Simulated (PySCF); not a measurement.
# How long does PBE0 take for C7H11Cl?

C7H11Cl (SMILES ClCC1CC2CC1C2) has 19 atoms, and is taken here as neutral and with spin multiplicity 1. A TDDFT calculation at the PBE0/def2-SVPD level (255 basis functions) took 48 s in PySCF, on 1 thread of an Arm Neoverse V2. Every run below took under a minute.

Neighbour distances: C–Cl 1.79 Å, C–C 1.52 to 1.55 Å, C–H 1.09 Å. TDDFT calculations with polarisability, run with PySCF 2.14.0 (with in-house routines). Settings: def2-SVPD (255 functions); density fitting. Hardware for each run: 1 thread of an Arm Neoverse V2.

| Method | Lowest singlet excitation (eV) | HOMO–LUMO gap (eV) | Wall time | Notes |
| --- | --- | --- | --- | --- |
| KT3 | 6.86 | 6.69 | 25 s | 1 singlet and 2 triplets; Tamm–Dancoff; continuum solvent, chloroform |
| PBE0 | 7.39 | 8.82 | 48 s | 6 singlets and 2 triplets |

No ratio is drawn from the two times, since the runs differ in settings.

Each time is the wall time of a single run on a host shared with other jobs, which makes it rough. Results belong to these settings; their convergence is not shown here.
